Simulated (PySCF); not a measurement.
# C6H9O2 at 2 levels of theory: results, times and hardware

C6H9O2 (SMILES C=CCC(C)=C([O-])O) has 17 atoms, and is taken here with a charge of −1 and with spin multiplicity 1. A TDDFT calculation at the PBE0/def2-SVPD level (238 basis functions) took 70 s in PySCF, on 1 thread of an Arm Neoverse N1.

Neighbour distances: C–O 1.25 to 1.41 Å, C–C 1.34 to 1.50 Å, O–H 0.97 Å, C–H 1.10 to 1.11 Å. TDDFT calculation with polarisability, run with PySCF 2.14.0 (with in-house routines). Settings: def2-SVPD (238 functions); density fitting. PBE0 (6 singlets) took 70 s on 1 thread of an Arm Neoverse N1. Result: lowest singlet excitation 3.27 eV, HOMO–LUMO gap 4.15 eV.

The geometry is the same as above. Single point, run with PySCF 2.14.0 (with in-house routines). Settings: ma-def2-SVP (189 functions); density fitting. TPSSh-D3(BJ) took 52 s on 1 thread of an Arm Neoverse N1. Result: energy −384.28283 hartree, HOMO–LUMO gap 2.74 eV.

The highest filled level lies above zero in at least one run, where the extra charge is then held only by the finite basis.

Times are wall-clock times, each measured once on a shared host, where other jobs can slow it. Results belong to these settings; their convergence is not shown here.
